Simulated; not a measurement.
# How long does r²SCAN take for CH5Ge2N?

CH5Ge2N has 9 atoms, and is taken here as neutral and with spin multiplicity 1. A run at the r²SCAN-D4/def2-SVP level (117 basis functions) finished in 4.2 s, on 2 threads of an Intel Xeon at 2.5 GHz (Skylake/Cascade Lake). Every run below took under ten seconds.

Neighbour distances include: Ge–N 1.81 Å, Ge–C 1.99 to 2.03 Å, Ge–H 1.65 Å, N–H 1.01 Å. Single points, run with an electronic-structure code. Each run used 2 threads of an Intel Xeon at 2.5 GHz (Skylake/Cascade Lake).
- r²SCAN-D4 (def2-SVP, 117 functions; no search from other starts): 4.2 s; energy −4249.17994 hartree, HOMO–LUMO gap 2.12 eV
- HF (STO-3G, 51 functions): 1.0 s; energy −4197.48951 hartree

No cost ratio is given, since the runs differ in settings.

The r²SCAN-D4/def2-SVP run was launched with `dft run input.yaml --threads 2 --pin off --max-ram 4350MiB --events-out events.jsonl --progress --plain --runs-dir runs`.

Times are wall-clock times, each measured once on a host shared with other jobs, which makes it rough. The times of the program are those of a development build of December 2026. Unless noted, its times include a search for a lower state from other starts. The results hold for the settings shown, and need not be converged.
